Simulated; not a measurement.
How long does CCSD(T) take for SnH5O2Cl?

SnH5O2Cl has 9 atoms, and is taken here as neutral and with spin multiplicity 1. A run at the CCSD(T)/def2-TZVPP level (224 basis functions) needed 77 s, on 4 threads of an Intel Xeon Platinum 8375C (Ice Lake).

Neighbour distances include: Sn–O 2.03 Å, O–O 1.44 Å, Sn–H 1.70 Å, Cl–H 1.32 Å. No bond of normal length joins SnH4O2 and HCl, which come within 1.69 Å. The geometry need not be a minimum. Single points, run with an electronic-structure code. Settings: core potential. Each one ran with 4 threads of an Intel Xeon Platinum 8375C (Ice Lake).

Method     Basis                       Energy (hartree)  Correlation energy (hartree)  HOMO–LUMO gap (eV)  Wall time  Notes
LDA        def2-TZVPP (224 functions)  −825.00403        –                             –                   0.80 s
PBE-D4     def2-TZVPP (224 functions)  −827.59295        –                             –                   1.2 s
B97M-V     def2-TZVPP (224 functions)  −827.77753        –                             –                   4.3 s
r²SCAN-D4  def2-TZVPP (224 functions)  −827.91459        –                             –                   2.2 s
B3LYP-D4   def2-TZVPP (224 functions)  −828.04240        –                             –                   1.8 s
PBE0-D4    def2-TZVPP (224 functions)  −827.63120        –                             6.88                1.9 s
ωB97M-V    def2-TZVPP (224 functions)  −827.80768        –                             –                   4.7 s
B2PLYP     def2-TZVPP (224 functions)  −827.49598        –                             –                   3.4 s      11 frozen orbitals
MP2        def2-QZVPP (416 functions)  −826.77899        −1.30551                      –                   11 s       11 frozen orbitals
RPA@PBE    def2-TZVPP (224 functions)  −826.98851        −1.60233                      –                   3.1 s      11 frozen orbitals
CCSD(T)    def2-TZVPP (224 functions)  −826.55296        −1.10153                      –                   77 s       11 frozen orbitals

At the same numerical settings on the same kind of machine, B2PLYP/def2-TZVPP took about 2.7 times as long as PBE-D4/def2-TZVPP, RPA@PBE/def2-TZVPP about 2.5 times and CCSD(T)/def2-TZVPP about 62 times. No ratio to PBE-D4/def2-TZVPP is drawn for MP2/def2-QZVPP, since the runs differ in settings.

The CCSD(T)/def2-TZVPP run was launched with:
    dft run in.yaml --threads 4 --pin off --events-out ev --progress --plain --max-ram 9574MiB

Times are wall-clock times, each measured once on a shared host, where other jobs can slow it. The times of the program are those of a development build of December 2026. Unless noted, its times include a search for a lower state from other starts. Results belong to these settings; their convergence is not shown here.
